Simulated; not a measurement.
# What PBE and CCSDT(Q) cost for PNH3

PNH3 has 5 atoms, and is taken here with a charge of +1 and with spin multiplicity 1. A run at the CCSDT(Q)/cc-pVDZ level (47 basis functions) took 29 s, on 1 thread of an Arm Neoverse N1. Every run below took under a minute.

Neighbour distances: P–N 1.69 Å, P–H 1.42 Å, N–H 1.01 Å. Single points, run with an electronic-structure code. Hardware for each run: 1 thread of an Arm Neoverse N1.

| Method | Basis | Energy (hartree) | Correlation energy (hartree) | HOMO–LUMO gap (eV) | Wall time | Notes |
| --- | --- | --- | --- | --- | --- | --- |
| BLYP | cc-pVDZ (47 functions) | −397.58583 | – | – | 1.1 s |  |
| PBE | cc-pVDZ (47 functions) | −397.37549 | – | 3.37 | 0.99 s |  |
| B97M-V | cc-pVDZ (47 functions) | −397.50125 | – | – | 4.9 s |  |
| r²SCAN | cc-pVDZ (47 functions) | −397.53901 | – | – | 2.4 s |  |
| HF | cc-pVDZ (47 functions) | −396.65074 | – | 12.41 | 0.39 s |  |
| B3LYP | cc-pVDZ (47 functions) | −397.62084 | – | – | 1.1 s |  |
| PBE0 | cc-pVDZ (47 functions) | −397.40415 | – | 5.61 | 1.1 s |  |
| ωB97M-V | cc-pVDZ (47 functions) | −397.55531 | – | 10.16 | 4.8 s |  |
| B2PLYP | cc-pVDZ (47 functions) | −397.41560 | – | – | 1.8 s | 6 frozen orbitals |
| MP2 | cc-pVDZ (47 functions) | −396.93274 | −0.28200 | – | 1.9 s | 6 frozen orbitals; unrestricted; also forces |
| RPA@PBE | cc-pVDZ (47 functions) | −397.10933 | −0.47968 | – | 2.0 s | 6 frozen orbitals |
| CCSD(T) | cc-pVDZ (47 functions) | −396.97300 | −0.32225 | – | 0.93 s | 6 frozen orbitals |
| BCCD(T) | cc-pVDZ (47 functions) | −396.97289 | −0.32214 | – | 1.1 s | 6 frozen orbitals |
| CCSDT | 6-31G (28 functions) | −396.76013 | −0.20415 | – | 2.5 s | 6 frozen orbitals |
| CCSDT(Q) | cc-pVDZ (47 functions) | −396.97494 | −0.32420 | – | 29 s | 6 frozen orbitals |

At the same numerical settings on the same kind of machine, RPA@PBE/cc-pVDZ took about 1.8 times as long as BLYP/cc-pVDZ, BCCD(T)/cc-pVDZ about 1.1 times and CCSDT(Q)/cc-pVDZ about 27 times. No ratio to BLYP/cc-pVDZ is drawn for MP2/cc-pVDZ, CCSD(T)/cc-pVDZ or CCSDT/6-31G, because of different settings or a very short run. CCSDT(Q)/cc-pVDZ lies 1.94 millihartree below CCSD(T)/cc-pVDZ.

The CCSDT(Q)/cc-pVDZ run was launched with `dft run in.yaml --threads 1 --pin off --events-out ev --progress --plain --max-ram 2393MiB`.

Each time is the wall time of a single run on a host shared with other jobs, which makes it rough. The times of the program are those of a development build of December 2026. Unless noted, its times include a search for a lower state from other starts. The results hold for the settings shown, and need not be converged.
